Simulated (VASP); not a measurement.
# Timings for TbSe: PBE, HSE06 and more

The system is a crystal of composition TbSe. A run at the HSE06 level (2 atoms, 3×3×3 k mesh) took 9.3 min in VASP, with 1 MPI rank on an Intel Xeon.

Cell: 2 atoms, space group Fm-3m, edges of 4.060 Å, angles of 60°, 23.65 Å³ per atom. Single points with populations, run with VASP 6.6.1. Settings: an 11×11×11 k mesh; spin-polarised.
- PBE (plane waves to 600 eV with PAW (Se, Tb)): 2.8 min with 1 MPI rank on an Intel Xeon Platinum 8375C (Ice Lake); no gap, pressure 4.4 GPa, net moment 5.61 μB
- r²SCAN (plane waves to 800 eV with PAW (Se, Tb); also field gradients): 48 min with 1 MPI rank on an AMD EPYC 7R13 (Zen 3); no gap, pressure 3.2 GPa, net moment 5.75 μB

No ratio is drawn from the two times, since the runs differ in hardware and settings. The time of r²SCAN includes a first step with PBE, which took 9.7 min. A busy host probably lengthened the run of r²SCAN.

Another cell: 2 atoms, space group Fm-3m, edges of 4.021 Å, angles of 60°, 22.98 Å³ per atom. Single point with populations, computed with VASP 6.6.1. Settings: plane waves to 520 eV with PAW (Se, Tb); a 3×3×3 k mesh; spin-polarised. HSE06 took 9.3 min with 1 MPI rank on an Intel Xeon. Result: no gap, pressure 4.1 GPa, net moment 5.72 μB.

The time of HSE06 includes a first step with PBE, which took 23 s.

Each step of the HSE06 run was launched with `mpirun -np 1 vasp_std > vasp.out`.

Times are wall-clock times, each measured once on a shared host, where other jobs can slow it. The 3×3×3 mesh is coarse, and a denser one would cost more. Some runs may not have reached the lowest state. Results belong to these settings; their convergence is not shown here.
